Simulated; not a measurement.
# Timings for C3H9BS: PBE and B3LYP

C3H9BS (SMILES BCCSC) has 14 atoms, and is taken here as neutral and with spin multiplicity 1. A geometry optimisation at the B3LYP-D4/6-31G level (67 basis functions) took 57 s, on 1 thread of an Arm Neoverse V1. Every run below took under a minute.

Neighbour distances at the start include: C–S 1.75 to 1.77 Å, C–C 1.53 Å, B–C 1.56 Å, C–H 1.06 to 1.15 Å. Geometry optimisations, run with an electronic-structure code.

| Method | Basis | Energy (hartree) | Dipole (D) | Wall time | Hardware |
| --- | --- | --- | --- | --- | --- |
| PBE-D4 | def2-SVP (119 functions) | −542.14231 | 3.63 | 27 s | 4 threads, Arm Neoverse V2 |
| B3LYP-D4 | 6-31G (67 functions) | −542.71166 | 2.27 | 57 s | 1 thread, Arm Neoverse V1 |

No ratio is drawn from the two times, since the runs differ in hardware and settings.

The B3LYP-D4/6-31G run was launched with `dft run input.yaml --threads 1 --pin off --max-ram 2048MiB --backend cpu --events-out ev --progress --plain --runs-dir out`.

Each time is the wall time of a single run on a shared host, where other jobs can slow it. The times of the program are those of a development build of December 2026. Unless noted, its times include a search for a lower state from other starts. The results hold for the settings shown, and need not be converged.
